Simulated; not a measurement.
# What LDA and CCSD(T) cost for BSi2H7

BSi2H7 (SMILES B[SiH2][SiH3]) has 10 atoms, and is taken here as neutral and with spin multiplicity 1. A run at the CCSD(T)/def2-TZVPP level (213 basis functions) finished in 53 s, on 2 threads of an Arm Neoverse V1. Every run below took under a minute.

Neighbour distances: Si–Si 2.36 Å, B–Si 1.99 Å, Si–H 1.49 Å, B–H 1.20 Å. Single points, run with an electronic-structure code. Hardware for each run: 2 threads of an Arm Neoverse V1.

| Method | Basis | Energy (hartree) | Correlation energy (hartree) | HOMO–LUMO gap (eV) | Dipole (D) | Wall time | Notes |
| --- | --- | --- | --- | --- | --- | --- | --- |
| LDA | def2-TZVPP (213 functions) | −605.33130 | – | 3.29 | – | 1.6 s |  |
| BLYP-D4 | def2-TZVPP (213 functions) | −607.99643 | – | 3.49 | – | 2.8 s |  |
| B97M-V | def2-TZVPP (213 functions) | −607.88232 | – | 3.94 | – | 13 s |  |
| r²SCAN-D4 | def2-TZVPP (213 functions) | −607.94125 | – | 3.99 | 0.10 | 6.5 s | also forces |
| HSE06-D4 | def2-TZVPP (213 functions) | −607.71717 | – | 4.69 | – | 3.8 s |  |
| PBE0-D4 | def2-TZVPP (213 functions) | −607.73376 | – | 5.47 | – | 3.6 s |  |
| ωB97X-V | def2-TZVPP (213 functions) | −607.92151 | – | 9.85 | – | 11 s |  |
| PBE-QIDH | def2-TZVPP (213 functions) | −607.55155 | – | – | – | 6.5 s | 11 frozen orbitals |
| MP2 | def2-QZVPP (407 functions) | −607.01194 | −0.38317 | – | – | 22 s | 11 frozen orbitals |
| RPA@PBE | def2-TZVPP (213 functions) | −607.30412 | −0.73960 | – | – | 4.9 s | 11 frozen orbitals |
| CCSD(T) | def2-TZVPP (213 functions) | −607.04469 | −0.43508 | – | – | 53 s | 11 frozen orbitals |

With matching settings and hardware, PBE-QIDH/def2-TZVPP took about 4.1 times as long as LDA/def2-TZVPP, RPA@PBE/def2-TZVPP about 3.1 times and CCSD(T)/def2-TZVPP about 33 times. No ratio to LDA/def2-TZVPP is drawn for r²SCAN-D4/def2-TZVPP or MP2/def2-QZVPP, since the runs differ in settings.

The CCSD(T)/def2-TZVPP run was launched with `dft run in.yaml --threads 2 --pin off --events-out ev --progress --plain --max-ram 4352MiB`.

Each time is the wall time of a single run on a shared host, where other jobs can slow it. The times of the program are those of a development build of December 2026. Unless noted, its times include a search for a lower state from other starts. The results hold for the settings shown, and need not be converged.
